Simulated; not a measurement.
# Timings for CH4BFZn: BHLYP and ωB97M-V

CH4BFZn has 8 atoms, and is taken here with a charge of +1 and with spin multiplicity 2. A run at the ωB97M-V/def2-TZVPP level (213 basis functions) finished in 47 s, on 4 threads of an Intel Xeon Platinum 8488C (Sapphire Rapids). Every run below took under a minute.

Neighbour distances include: Zn–C 1.95 Å, Zn–B 2.10 Å, B–F 1.33 Å, C–H 1.09 Å. Single point with forces, run with an electronic-structure code. Settings: cc-pVDZ (105 functions); restricted open-shell. BHLYP took 3.6 s on 4 threads of an Intel Xeon Platinum 8488C (Sapphire Rapids). Result: energy −1944.20966 hartree.

Another geometry was used too. Neighbour distances include: Zn–C 1.90 Å, Zn–B 1.98 Å, B–F 1.37 Å, C–H 1.04 to 1.29 Å. The geometry need not be a minimum. Single point, computed with an electronic-structure code. Settings: def2-TZVPP (213 functions); unrestricted. ωB97M-V took 47 s on 4 threads of an Intel Xeon Platinum 8488C (Sapphire Rapids). Result: energy −1944.13838 hartree.

The ωB97M-V/def2-TZVPP run was launched with `dft run in.yaml --threads 4 --pin off --events-out ev --progress --plain --max-ram 10444MiB`.

Times are wall-clock times, each measured once on a host shared with other jobs, which makes it rough. The times of the program are those of a development build of December 2026. Unless noted, its times include a search for a lower state from other starts. The results hold for the settings shown, and need not be converged.
